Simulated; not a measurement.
# The cost of calculations on C3H9Sb

C3H9Sb has 13 atoms, and is taken here as neutral and with spin multiplicity 1. A run at the CCSD(T)/def2-TZVP level (197 basis functions) took 2.0 min, on 4 threads of an Intel Xeon at 2.5 GHz, building on an earlier run. Every run below took under five minutes.

Neighbour distances: C–Sb 2.22 Å, C–C 1.52 Å, Sb–H 1.72 Å, C–H 1.10 to 1.11 Å. Single points, run with an electronic-structure code. Settings: def2-TZVP (197 functions); no search from other starts; core potential; started from an earlier run. Hardware for each run: 4 threads of an Intel Xeon at 2.5 GHz.

| Method | Energy (hartree) | Correlation energy (hartree) | HOMO–LUMO gap (eV) | Dipole (D) | Wall time | Notes |
| --- | --- | --- | --- | --- | --- | --- |
| LDA | −358.48636 | – | 4.69 | – | 4.0 s |  |
| PBE-D4 | −359.83959 | – | 4.76 | – | 4.7 s |  |
| B97M-V | −360.01375 | – | 5.05 | – | 15 s |  |
| r²SCAN-D4 | −360.02940 | – | 5.23 | 1.00 | 9.5 s | also forces |
| BHLYP-D4 | −359.87442 | – | 8.15 | – | 6.5 s |  |
| PBE0-D4 | −359.87459 | – | 6.51 | – | 8.1 s |  |
| ωB97M-V | −359.88768 | – | 10.20 | – | 14 s |  |
| RPA@PBE | −359.45904 | −1.38558 | – | – | 11 s | 7 frozen orbitals |
| CCSD(T) | −359.06510 | −0.94469 | – | – | 2.0 min | 7 frozen orbitals |

No ratio to PBE-D4 is drawn for the higher levels, because of different settings or a start from an earlier run.

The CCSD(T) run was launched with `dft run in.yaml --threads 4 --pin off --events-out ev --progress --plain --max-ram 3916MiB`.

Each time is the wall time of a single run on a shared host, where other jobs can slow it. The times of the program are those of a development build of December 2026. Results belong to these settings; their convergence is not shown here.
